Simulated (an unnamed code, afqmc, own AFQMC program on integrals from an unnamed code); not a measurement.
BeH2Se: results and run times by method

BeH2Se has 4 atoms, and is taken here as neutral and with spin multiplicity 1. A run at the CCSD(T)/def2-QZVPP level (185 basis functions) needed 8.5 s in the unnamed code, on 1 thread of an AMD EPYC 9R45 (Zen 5).

Neighbour distances: Be–Se 2.04 Å, Se–H 1.47 Å, Be–H 1.33 Å. Single points, computed with the unnamed code. Hardware for each run: 1 thread of an AMD EPYC 9R45 (Zen 5).

Method    Basis                       Energy (hartree)  Correlation energy (hartree)  HOMO–LUMO gap (eV)  Wall time  Notes
BLYP      def2-QZVPP (185 functions)  −2417.60690       –                             –                   1.2 s
PBE       def2-QZVPP (185 functions)  −2417.17763       –                             4.47                1.0 s
B97M-V    def2-QZVPP (185 functions)  −2417.16119       –                             –                   3.2 s
r²SCAN    def2-QZVPP (185 functions)  −2417.55099       –                             –                   1.7 s
HF        def2-QZVPP (185 functions)  −2415.72537       –                             –                   1.8 s      unrestricted
B3LYP     def2-QZVPP (185 functions)  −2417.62590       –                             –                   1.6 s
PBE0      def2-QZVPP (185 functions)  −2417.26113       –                             6.38                1.4 s
ωB97M-V   def2-QZVPP (185 functions)  −2417.42412       –                             10.07               4.1 s
B2PLYP    def2-QZVPP (185 functions)  −2417.14339       –                             –                   3.6 s      15 frozen orbitals
CCSD(T)   def2-QZVPP (185 functions)  −2415.98194       −0.25654                      –                   8.5 s      15 frozen orbitals
CCSDT(Q)  cc-pVDZ (51 functions)      −2415.83495       −0.19145                      –                   2.7 s      15 frozen orbitals

At the same numerical settings on the same kind of machine, ωB97M-V/def2-QZVPP took about 4.0 times as long as PBE/def2-QZVPP, B2PLYP/def2-QZVPP about 3.5 times and CCSD(T)/def2-QZVPP about 8.3 times. No ratio to PBE/def2-QZVPP is drawn for CCSDT(Q)/cc-pVDZ, since the runs differ in settings.

The geometry is the same as above. Single point, run with afqmc (an in-house AFQMC program). Settings: cc-pVDZ (51 functions); 10 correlated electrons; integrals made beforehand. AFQMC/HF (phaseless, with the HF trial state; statistical error 1.66 millihartree) result: energy −2415.83489 hartree.

The CCSD(T)/def2-QZVPP run was launched with:
    dft run in.yaml --threads 1 --pin off --events-out ev --progress --plain --max-ram 2393MiB

Each time is the wall time of a single run on a host shared with other jobs, which makes it rough. The times of the unnamed code are those of a development build of December 2026. Unless noted, its times include a search for a lower state from other starts. The results hold for the settings shown, and need not be converged.
